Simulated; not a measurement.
# Timings for CHAl2: PBE, CCSDT and more

CHAl2 has 4 atoms, and is taken here as neutral and with spin multiplicity 2. A run at the CCSDT/STO-3G level (24 basis functions) finished in 13 s, on 1 thread of an Intel Xeon at 2.5 GHz. Every run below took under five minutes.

Neighbour distances: Al–Al 2.65 Å, Al–C 1.94 Å, Al–H 1.83 to 1.90 Å. Single points, computed with an electronic-structure code. Each run used 1 thread of an Intel Xeon at 2.5 GHz.

| Method | Basis | Energy (hartree) | Correlation energy (hartree) | Dipole (D) | Wall time | Notes |
| --- | --- | --- | --- | --- | --- | --- |
| PBE | cc-pVDZ (55 functions) | −522.99196 | – | – | 45 s | unrestricted |
| B97M-V | cc-pVDZ (55 functions) | −523.19933 | – | – | 2.2 min | unrestricted |
| r²SCAN | cc-pVDZ (55 functions) | −523.23434 | – | 2.52 | 1.7 min | unrestricted; also forces |
| HF | cc-pVDZ (55 functions) | −522.08636 | – | – | 37 s | unrestricted |
| B3LYP | cc-pVDZ (55 functions) | −523.35597 | – | – | 38 s | unrestricted |
| PBE0 | cc-pVDZ (55 functions) | −523.03618 | – | 2.64 | 36 s | unrestricted; also forces |
| ωB97X-V | cc-pVDZ (55 functions) | −523.20106 | – | – | 1.7 min | unrestricted |
| B2PLYP | cc-pVDZ (55 functions) | −523.02585 | – | – | 51 s | 11 frozen orbitals; unrestricted |
| RPA@PBE | cc-pVDZ (55 functions) | −522.43922 | −0.40448 | – | 65 s | 11 frozen orbitals; unrestricted |
| CCSD(T) | STO-3G (24 functions) | −515.77871 | −0.12297 | – | 9.5 s | 11 frozen orbitals; restricted open-shell |
| CCSDT | STO-3G (24 functions) | −515.78098 | −0.12523 | – | 13 s | 11 frozen orbitals; restricted open-shell |

No ratio to PBE/cc-pVDZ is drawn for the higher levels, because of different settings or searches for a lower state. ⟨S²⟩ of the unrestricted determinant reaches 2.61, against 0.75 for a pure spin state. CCSDT/STO-3G lies 2.27 millihartree below CCSD(T)/STO-3G. The T1 diagnostic reaches 0.059, so coupled cluster is less dependable here than usual. A busy host probably lengthened the run of HF/cc-pVDZ.

The CCSDT/STO-3G run was launched with `dft run in.yaml --threads 1 --pin off --events-out ev --progress --plain --max-ram 2393MiB`.

Times are wall-clock times, each measured once on a host shared with other jobs, which makes it rough. The times of the program are those of a development build of December 2026. Unless noted, its times include a search for a lower state from other starts. The results hold for the settings shown, and need not be converged.
